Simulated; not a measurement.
Timings for C3HF2NO: HF and r²SCAN

C3HF2NO (SMILES Fc1cnoc1F) has 8 atoms, and is taken here as neutral and with spin multiplicity 1. A run at the r²SCAN-D4/def2-SVP level (103 basis functions) finished in 1.3 s, on 2 threads of an Intel Xeon at 2.7 GHz. Every run below took under ten seconds.

Neighbour distances include: C–F 1.31 to 1.33 Å, N–O 1.35 Å, C–O 1.33 Å, C–N 1.30 Å. Single points, run with an electronic-structure code. Each run used 2 threads of an Intel Xeon at 2.7 GHz.

Method     Basis                     Energy (hartree)  Wall time  Notes
r²SCAN-D4  def2-SVP (103 functions)  −443.93770        1.3 s      no search from other starts
HF         STO-3G (36 functions)     −436.39281        0.26 s

No cost ratio is given, since the runs differ in settings.

The r²SCAN-D4/def2-SVP run was launched with:
    dft run input.yaml --threads 2 --pin off --max-ram 4350MiB --events-out events.jsonl --progress --plain --runs-dir runs

Times are wall-clock times, each measured once on a host shared with other jobs, which makes it rough. The times of the program are those of a development build of December 2026. Unless noted, its times include a search for a lower state from other starts. The results hold for the settings shown, and need not be converged.
